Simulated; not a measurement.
# C3H3LiO at 2 levels of theory: results, times and hardware

C3H3LiO (SMILES [Li][O]CC#C) has 8 atoms, and is taken here as neutral and with spin multiplicity 1. A run at the r²SCAN-D4/def2-SVP level (80 basis functions) finished in 2.8 s, on 2 threads of an Intel Xeon at 2.5 GHz (Skylake/Cascade Lake). Every run below took under ten seconds.

Neighbour distances: C–O 1.39 Å, C–C 1.20 to 1.46 Å, Li–O 1.55 Å, C–H 1.05 to 1.11 Å. Single points, computed with an electronic-structure code. Each run used 2 threads of an Intel Xeon at 2.5 GHz (Skylake/Cascade Lake).
- r²SCAN-D4 (def2-SVP, 80 functions; no search from other starts): 2.8 s; energy −198.54963 hartree, HOMO–LUMO gap 3.74 eV
- HF (STO-3G, 28 functions): 0.68 s; energy −195.07153 hartree

No cost ratio is given, since the runs differ in settings.

The r²SCAN-D4/def2-SVP run was launched with `dft run input.yaml --threads 2 --pin off --max-ram 4350MiB --events-out events.jsonl --progress --plain --runs-dir runs`.

Times are wall-clock times, each measured once on a host shared with other jobs, which makes it rough. The times of the program are those of a development build of December 2026. Unless noted, its times include a search for a lower state from other starts. The results hold for the settings shown, and need not be converged.
